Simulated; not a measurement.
# WB7 at 6 levels of theory: results, times and hardware

WB7 has 8 atoms, and is taken here as neutral and with spin multiplicity 2. A run at the CCSD(T)/def2-SVP level (130 basis functions) finished in 79 s, on 4 threads of an Arm Neoverse V1, building on an earlier run.

Neighbour distances: W–B 1.97 to 2.01 Å, B–B 1.57 to 2.05 Å. Single points, run with an electronic-structure code. Settings: unrestricted; no search from other starts; core potential; started from an earlier run. Hardware for each run: 4 threads of an Arm Neoverse V1.

| Method | Basis | Energy (hartree) | Correlation energy (hartree) | Dipole (D) | Wall time | Notes |
| --- | --- | --- | --- | --- | --- | --- |
| PBE-D4 | def2-TZVP (257 functions) | −240.63225 | – | 6.00 | 8.0 s | also forces |
| r²SCAN-D4 | def2-TZVP (257 functions) | −240.76287 | – | – | 15 s |  |
| B3LYP-D4 | def2-TZVP (257 functions) | −240.85565 | – | – | 13 s |  |
| PBE0-D4 | def2-TZVP (257 functions) | −240.58411 | – | – | 15 s |  |
| ωB97M-V | def2-TZVP (257 functions) | −240.63425 | – | – | 1.7 min |  |
| CCSD(T) | def2-SVP (130 functions) | −239.64656 | −0.97191 | – | 79 s | 7 frozen orbitals |

No ratio to PBE-D4/def2-TZVP is drawn for the higher levels, since the runs differ in settings. ⟨S²⟩ of the unrestricted determinant reaches 2.70, against 0.75 for a pure spin state. The T1 diagnostic reaches 0.079, so coupled cluster is less dependable here than usual.

The CCSD(T)/def2-SVP run was launched with `dft run in.yaml --threads 4 --pin off --events-out ev --progress --plain --max-ram 4787MiB`.

Times are wall-clock times, each measured once on a host shared with other jobs, which makes it rough. The program was a development build of December 2026, and later builds may differ in speed. The results hold for the settings shown, and need not be converged.
